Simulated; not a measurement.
# Timings for LiGeSi2H4F: HF and r²SCAN

LiGeSi2H4F has 9 atoms, and is taken here as neutral and with spin multiplicity 1. A run at the r²SCAN-D4/def2-SVP level (111 basis functions) finished in 7.5 s, on 2 threads of an AMD EPYC (Zen 3).

Neighbour distances include: Ge–Si 2.45 Å, Li–Ge 2.91 Å, Si–Si 2.30 Å, Si–F 1.86 Å. Single points, run with an electronic-structure code. Hardware for each run: 2 threads of an AMD EPYC (Zen 3).
- r²SCAN-D4 (def2-SVP, 111 functions; no search from other starts): 7.5 s; energy −2765.11475 hartree
- HF (STO-3G, 50 functions): 1.6 s; energy −2730.58218 hartree

No cost ratio is given, since the runs differ in settings.

The r²SCAN-D4/def2-SVP run was launched with `dft run input.yaml --threads 2 --pin off --max-ram 4350MiB --events-out events.jsonl --progress --plain --runs-dir runs`.

Each time is the wall time of a single run on a host shared with other jobs, which makes it rough. The program was a development build of December 2026, and later builds may differ in speed. Unless noted, its times include a search for a lower state from other starts. The results hold for the settings shown, and need not be converged.
